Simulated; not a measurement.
Timings for W15: LDA, r²SCAN and more

The system is a supercell of composition W15. A run at the r²SCAN level (15 atoms, 3×3×3 k mesh) finished in 13 s, on 8 threads of an Intel Xeon Platinum 8259CL (Cascade Lake). Every run below took under a minute.

Cell: 15 atoms, edges of 6.368 Å, angles of 90°, 17.22 Å³ per atom. Single points with forces, computed with an electronic-structure code. Settings: a 3×3×3 k mesh; no spin polarisation. Each run used 8 threads of an Intel Xeon Platinum 8259CL (Cascade Lake).

Method  Basis                         Gap (eV)  Largest force (eV/Å)  Wall time
LDA     PAW (an earlier set), 420 eV  none      0.219                 6.2 s
PBEsol  PAW (an earlier set), 420 eV  none      0.124                 6.6 s
r²SCAN  PAW (an earlier set), 500 eV  0.03      0.144                 13 s

No ratio to LDA is drawn for r²SCAN, since the runs differ in settings.

The r²SCAN run was launched with:
    dft run input.yaml --threads 8 --pin off --max-ram 18841MiB --backend cpu --events-out ev --progress --plain --runs-dir out

Times are wall-clock times, each measured once on a host shared with other jobs, which makes it rough. The times of the program are those of a development build of December 2026. Gaps lie between the cell's highest filled and lowest empty level on the k mesh. Results belong to these settings; their convergence is not shown here.
